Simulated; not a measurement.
# Timings for NaFeAs: PBE and r²SCAN

The system is a crystal of composition NaFeAs. A relaxation of cell and atoms at the r²SCAN level (6 atoms, 10×10×6 k mesh) took 58 min, on 1 thread of an Arm Neoverse N1.

Starting cell: 6 atoms, space group P4/nmm, edges of 3.942, 3.942 and 6.998 Å, angles of 90°, 18.12 Å³ per atom. Relaxations of cell and atoms, run with an electronic-structure code. Further output: populations. Settings: a 10×10×6 k mesh; spin-polarised.

| Method | Basis | Relaxed volume (Å³/atom) | Gap (eV) | Wall time | Hardware |
| --- | --- | --- | --- | --- | --- |
| PBE | PAW, 420 eV | 18.20 | none | 8.4 min | 1 thread, Arm Neoverse V2 |
| r²SCAN | PAW, 500 eV | 18.85 | 0.11 | 58 min | 1 thread, Arm Neoverse N1 |

No ratio is drawn from the two times, since the runs differ in hardware and settings.

The r²SCAN run was launched with `dft run input.yaml --threads 1 --pin off --max-ram 2560MiB --backend cpu --events-out ev --progress --plain --runs-dir out`.

Times are wall-clock times, each measured once on a host shared with other jobs, which makes it rough. The program was a development build of December 2026, and later builds may differ in speed. With spin, its times can include a search for a lower state. Gaps are read on the k mesh, which can miss the band edges. Some runs may not have reached the lowest state. Results belong to these settings; their convergence is not shown here.
